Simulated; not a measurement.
# CaTe2: results and run times by method

CaTe2 has 3 atoms, and is taken here as neutral and with spin multiplicity 5, which need not be its ground state. A run at the CCSD(T)/def2-TZVPP level (136 basis functions) finished in 61 s, on 4 threads of an Intel Xeon at 2.7 GHz, building on an earlier run. Every run below took under five minutes.

Neighbour distances: Te–Te 3.01 Å, Ca–Te 3.12 Å. Single points, computed with an electronic-structure code. Settings: unrestricted; no search from other starts. Hardware for each run: 4 threads of an Intel Xeon at 2.7 GHz.

| Method | Basis | Energy (hartree) | Correlation energy (hartree) | Wall time | Notes |
| --- | --- | --- | --- | --- | --- |
| BLYP-D4 | def2-TZVP (136 functions) | −1213.55370 | – | 2.6 s | core potential; started from an earlier run |
| PBE-D4 | def2-TZVP (136 functions) | −1213.41088 | – | 2.3 s | core potential; started from an earlier run |
| r²SCAN-D4 | def2-TZVP (136 functions) | −1213.81313 | – | 11 s | core potential; started from an earlier run |
| HF | STO-3G (67 functions) | −13764.27897 | – | 4.7 s |  |
| LC-ωPBE | def2-TZVP (136 functions) | −1213.52964 | – | 13 s | core potential; started from an earlier run |
| PBE0-D4 | def2-TZVP (136 functions) | −1213.48375 | – | 7.5 s | core potential; started from an earlier run |
| r²SCAN0-D4 | def2-TZVP (136 functions) | −1213.75490 | – | 38 s | core potential; started from an earlier run |
| PBE-QIDH | def2-TZVP (136 functions) | −1213.04323 | – | 10 s | 13 frozen orbitals; core potential; started from an earlier run |
| MP2 | def2-TZVP (136 functions) | −1211.86702 | −1.05693 | 9.0 s | 13 frozen orbitals; core potential; started from an earlier run |
| RPA@PBE | def2-TZVP (136 functions) | −1212.19672 | −1.45639 | 5.5 s | 13 frozen orbitals; core potential; started from an earlier run |
| CCSD(T) | def2-TZVPP (136 functions) | −1211.86361 | −1.05352 | 61 s | 13 frozen orbitals; core potential; started from an earlier run |

No ratio to PBE-D4/def2-TZVP is drawn for the higher levels, because of different settings or a start from an earlier run.

The CCSD(T)/def2-TZVPP run was launched with `dft run in.yaml --threads 4 --pin off --events-out ev --progress --plain --max-ram 3916MiB`.

Times are wall-clock times, each measured once on a host shared with other jobs, which makes it rough. The program was a development build of December 2026, and later builds may differ in speed. The results hold for the settings shown, and need not be converged.
